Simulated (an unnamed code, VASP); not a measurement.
RbTlP2H4O8 at 2 levels of theory: results, times and hardware

The system is a periodic cell of composition RbTlP2H4O8. A run at the r²SCAN level (32 atoms, 4×5×2 k mesh) needed 2.0 min in the unnamed code, on 1 thread of an Intel Xeon 6975P-C (Granite Rapids).

Cell: 32 atoms, space group P2_1, edges of 6.569, 4.607 and 14.503 Å, angles of 90°, 91.8° and 90°, 13.71 Å³ per atom. Single points with forces, stress, populations and field gradients, computed with the unnamed code. Settings: a 4×5×2 k mesh; no spin polarisation. Each run used 1 thread of an Intel Xeon 6975P-C (Granite Rapids).

Method  Basis        Gap (eV)  Pressure (GPa)  Largest force (eV/Å)  Wall time
PBE     PAW, 420 eV  4.64      0.3             0.136                 66 s
r²SCAN  PAW, 500 eV  5.03      −3.4            0.685                 2.0 min

No cost ratio is given, since the runs differ in settings.

The cell is the same as above. Single point with forces, stress and field gradients, run with VASP 6.6.1. Settings: plane waves to 580 eV with PAW (H, O, P, Rb_sv, Tl_d); a 4×5×2 k mesh; no spin polarisation; r²SCAN on one NVIDIA H100 GPU and 4 MPI ranks on an AMD EPYC 7R13 (Zen 3). Result: gap 5.03 eV, pressure −4.0 GPa, largest force 0.783 eV/Å.

The forces show that the atoms are well away from equilibrium.

The r²SCAN (unnamed code) run was launched with:
    dft run input.yaml --threads 1 --pin off --max-ram 2560MiB --backend cpu --events-out ev --progress --plain --runs-dir out

Each time is the wall time of a single run on a shared host, where other jobs can slow it. The unnamed code was a development build of December 2026, and later builds may differ in speed. Gaps are read on the k mesh, which can miss the band edges. The results hold for the settings shown, and need not be converged.
